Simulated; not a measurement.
# What PBE and CCSD(T) cost for SiH5S

SiH5S has 7 atoms, and is taken here with a charge of +1 and with spin multiplicity 1. A run at the CCSD(T)/def2-TZVPP level (154 basis functions) took 11 s, on 2 threads of an Arm Neoverse V1. Every run below took under a minute.

Neighbour distances: S–H 1.35 to 1.38 Å, Si–H 1.50 Å. No bond of normal length joins SiH2 and H3S, which come within 3.25 Å. Single points, computed with an electronic-structure code. Settings: def2-TZVPP (154 functions). Each run used 2 threads of an Arm Neoverse V1.

| Method | Energy (hartree) | Correlation energy (hartree) | HOMO–LUMO gap (eV) | Wall time | Notes |
| --- | --- | --- | --- | --- | --- |
| PBE-D4 | −689.99059 | – | – | 1.2 s |  |
| r²SCAN-D4 | −690.25384 | – | – | 2.6 s |  |
| B3LYP-D4 | −690.37055 | – | – | 1.5 s |  |
| PBE0-D4 | −690.05173 | – | 3.98 | 1.6 s |  |
| ωB97M-V | −690.25400 | – | – | 5.5 s |  |
| CCSD(T) | −689.39396 | −0.36654 | – | 11 s | 10 frozen orbitals |

At the same numerical settings on the same kind of machine, r²SCAN-D4 took about 2.2 times as long as PBE-D4, ωB97M-V about 4.6 times and CCSD(T) about 8.8 times.

The CCSD(T) run was launched with `dft run in.yaml --threads 2 --pin off --events-out ev --progress --plain --max-ram 4352MiB`.

Times are wall-clock times, each measured once on a shared host, where other jobs can slow it. The program was a development build of December 2026, and later builds may differ in speed. Unless noted, its times include a search for a lower state from other starts. The results hold for the settings shown, and need not be converged.
